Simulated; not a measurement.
# How long does r²SCAN take for CHF3OSi?

CHF3OSi (SMILES O=[Si](F)C(F)F) has 7 atoms, and is taken here as neutral and with spin multiplicity 1. A run at the r²SCAN-D4/def2-SVP level (93 basis functions) finished in 4.8 s, on 1 thread of an AMD EPYC (Zen 3).

Neighbour distances include: Si–F 1.58 Å, Si–O 1.50 Å, Si–C 1.93 Å, C–F 1.36 Å. Single points, computed with an electronic-structure code. Hardware for each run: 1 thread of an AMD EPYC (Zen 3).

| Method | Basis | Energy (hartree) | HOMO–LUMO gap (eV) | Wall time | Notes |
| --- | --- | --- | --- | --- | --- |
| r²SCAN-D4 | def2-SVP (93 functions) | −702.36586 | 5.35 | 4.8 s | no search from other starts |
| HF | STO-3G (35 functions) | −691.47977 | – | 0.78 s |  |

No ratio is drawn from the two times, since the runs differ in settings.

The r²SCAN-D4/def2-SVP run was launched with `dft run input.yaml --threads 1 --pin off --max-ram 2610MiB --events-out events.jsonl --progress --plain --runs-dir runs`.

Times are wall-clock times, each measured once on a host shared with other jobs, which makes it rough. The times of the program are those of a development build of December 2026. Unless noted, its times include a search for a lower state from other starts. Results belong to these settings; their convergence is not shown here.
